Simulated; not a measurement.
How long does PBE0 take for TiH2Cl3F?

TiH2Cl3F has 7 atoms, and is taken here as neutral and with spin multiplicity 1. A geometry optimisation at the PBE0/def2-SVP level (109 basis functions) needed 49 s, on 4 threads of an Arm Neoverse V2. Every run below took under five minutes.

Neighbour distances at the start: Ti–Cl 2.16 Å, Ti–F 1.72 Å, Ti–H 1.69 Å, Cl–H 1.33 Å. No bond of normal length joins TiHCl2F and HCl, which come within 1.86 Å. Geometry optimisation, computed with an electronic-structure code. Settings: def2-SVP (109 functions). PBE0 took 49 s on 4 threads of an Arm Neoverse V2. Result: energy −2329.92137 hartree, dipole 2.70 D.

Neighbour distances at the start: Ti–Cl 2.17 Å, Ti–F 1.74 Å, Ti–H 1.70 Å, Cl–H 1.34 Å. No bond of normal length joins TiHCl2F and HCl, which come within 1.86 Å. Geometry optimisation, run with an electronic-structure code. Settings: def2-SVP (109 functions). PBE took 68 s on 2 threads of an Intel Xeon Platinum 8175M (Skylake). Result: energy −2329.80575 hartree, dipole 2.55 D.

The PBE0 run was launched with:
    dft run input.yaml --threads 4 --pin off --max-ram 5120MiB --backend cpu --events-out ev --progress --plain --runs-dir out

Each time is the wall time of a single run on a shared host, where other jobs can slow it. The times of the program are those of a development build of December 2026. Unless noted, its times include a search for a lower state from other starts. Results belong to these settings; their convergence is not shown here.
